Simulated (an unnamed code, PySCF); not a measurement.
# Timings for GaH2: PBE, full CI and more

GaH2 has 3 atoms, and is taken here as neutral and with spin multiplicity 2. A run at the full CI/cc-pVQZ level (128 basis functions) finished in 28 min in the unnamed code, on one NVIDIA H100 GPU and 5 threads of an AMD EPYC 7R13 (Zen 3).

Neighbour distances: Ga–H 1.59 Å. The geometry need not be a minimum. Single points, run with the unnamed code.

| Method | Basis | Energy (hartree) | Correlation energy (hartree) | Wall time | Hardware | Notes |
| --- | --- | --- | --- | --- | --- | --- |
| PBE | cc-pVQZ (128 functions) | −1925.72893 | – | 1.1 s | 1 × NVIDIA H100 + 5 threads, AMD EPYC 7R13 (Zen 3) | unrestricted |
| r²SCAN | cc-pVQZ (128 functions) | −1926.01483 | – | 1.2 s | 1 × NVIDIA H100 + 5 threads, AMD EPYC 7R13 (Zen 3) | unrestricted |
| HF | cc-pVQZ (128 functions) | −1924.40230 | – | 1.2 s | 1 thread, AMD EPYC 7R13 (Zen 3) | unrestricted |
| B3LYP | cc-pVQZ (128 functions) | −1926.08454 | – | 1.3 s | 1 × NVIDIA H100 + 5 threads, AMD EPYC 7R13 (Zen 3) | unrestricted |
| PBE0 | cc-pVQZ (128 functions) | −1925.77105 | – | 1.2 s | 1 × NVIDIA H100 + 5 threads, AMD EPYC 7R13 (Zen 3) | unrestricted |
| ωB97M-V | cc-pVQZ (128 functions) | −1925.91336 | – | 1.4 s | 1 × NVIDIA H100 + 5 threads, AMD EPYC 7R13 (Zen 3) | unrestricted |
| B2PLYP | cc-pVQZ (128 functions) | −1925.61062 | – | 1.3 s | 1 × NVIDIA H100 + 5 threads, AMD EPYC 7R13 (Zen 3) | 14 frozen orbitals; unrestricted |
| MP2 | def2-TZVP (60 functions) | −1924.42278 | −0.06226 | 0.45 s | 1 thread, Arm Neoverse V1 | 14 frozen orbitals; unrestricted |
| RPA@PBE | cc-pVQZ (128 functions) | −1924.55511 | −0.18188 | 1.7 s | 1 × NVIDIA H100 + 5 threads, AMD EPYC 7R13 (Zen 3) | 14 frozen orbitals; unrestricted |
| SC-NEVPT2(3,3) | aug-cc-pVDZ (54 functions) | −1924.38553 | – | 1.8 s | 1 thread, AMD EPYC 9R45 (Zen 5) | frozen core; restricted open-shell |
| CCSD(T) | cc-pVQZ (128 functions) | −1924.49233 | −0.09000 | 1.9 s | 1 × NVIDIA H100 + 5 threads, AMD EPYC 7R13 (Zen 3) | 14 frozen orbitals; unrestricted |
| CCSDT(Q) | cc-pVQZ (128 functions) | −1924.49282 | −0.09049 | 3.3 s | 1 × NVIDIA H100 + 5 threads, AMD EPYC 7R13 (Zen 3) | 14 frozen orbitals; unrestricted |
| full CI | cc-pVQZ (128 functions) | −1924.49250 | – | 28 min | 1 × NVIDIA H100 + 5 threads, AMD EPYC 7R13 (Zen 3) | 14 frozen orbitals; restricted open-shell |

No ratio to PBE/cc-pVQZ is drawn for the higher levels, because of different hardware or settings or searches for a lower state. CCSDT(Q)/cc-pVQZ lies 0.49 millihartree below CCSD(T)/cc-pVQZ.

Neighbour distances: Ga–H 1.59 Å. Single points, run with PySCF 2.14.0. Settings: def2-TZVPPD (88 functions); unrestricted. Hardware for each run: 1 thread of an Arm Neoverse V2.

| Method | Energy (hartree) | Correlation energy (hartree) | Dipole (D) | Notes |
| --- | --- | --- | --- | --- |
| PBE | −1925.68923 | – | 0.21 |  |
| r²SCAN | −1925.97477 | – | 0.24 |  |
| B3LYP | −1926.04403 | – | 0.29 |  |
| B2PLYP | −1925.61832 | – | – | 9 frozen orbitals |
| CCSD(T) | −1924.59459 | −0.23306 | – | 9 frozen orbitals |

No ratio to PBE is drawn for the higher levels, since the runs differ in settings.

The full CI/cc-pVQZ run was launched with `dft run in.yaml --threads 5 --pin off --events-out ev --progress --plain --max-ram 82944MiB --backend cuda --devices 0, --max-vram 75GiB`.

Each time is the wall time of a single run on a shared host, where other jobs can slow it. The unnamed code was a development build of December 2026, and later builds may differ in speed. Unless noted, its times include a search for a lower state from other starts. Results belong to these settings; their convergence is not shown here.
